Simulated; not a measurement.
# MnAl11N12: results and run times by method

The system is a supercell of composition MnAl11N12. A run at the HSE06 level (24 atoms, 1×1×1 shifted k mesh) finished in 6.4 s, on one NVIDIA H100 GPU and 4 threads of an AMD EPYC 7R13 (Zen 3).

Cell: 24 atoms, edges of 6.191, 6.191 and 9.287 Å, angles of 60°, 10.49 Å³ per atom. Single points with forces, populations and analysis of states, computed with an electronic-structure code. Settings: a 1×1×1 shifted k mesh; spin-polarised; symmetry off.

| Method | Basis | Gap (eV) | Largest force (eV/Å) | Net moment (μB) | Wall time | Hardware |
| --- | --- | --- | --- | --- | --- | --- |
| r²SCAN | PAW, 500 eV | 0.79 | 0.468 | 4.00 | 17 s | 4 threads, AMD EPYC 7R13 (Zen 3) |
| HSE06 | PAW, 420 eV | 2.16 | 0.589 | 4.00 | 6.4 s | 1 × NVIDIA H100 + 4 threads, AMD EPYC 7R13 (Zen 3) |

No ratio is drawn from the two times, since the runs differ in hardware and settings.

The HSE06 run was launched with `dft run in.yaml --threads 4 --pin off --max-ram 42750MiB --runs-dir r --events-out ev --progress --plain --backend cuda --devices 0, --max-vram 37GiB`.

Each time is the wall time of a single run on a shared host, where other jobs can slow it. Other jobs may have used the GPU too. The times of the program are those of a development build of December 2026. With spin, its times can include a search for a lower state. Gaps lie between the cell's highest filled and lowest empty level on the k mesh. The 1×1×1 mesh is coarse, and a denser one would cost more. Results belong to these settings; their convergence is not shown here.
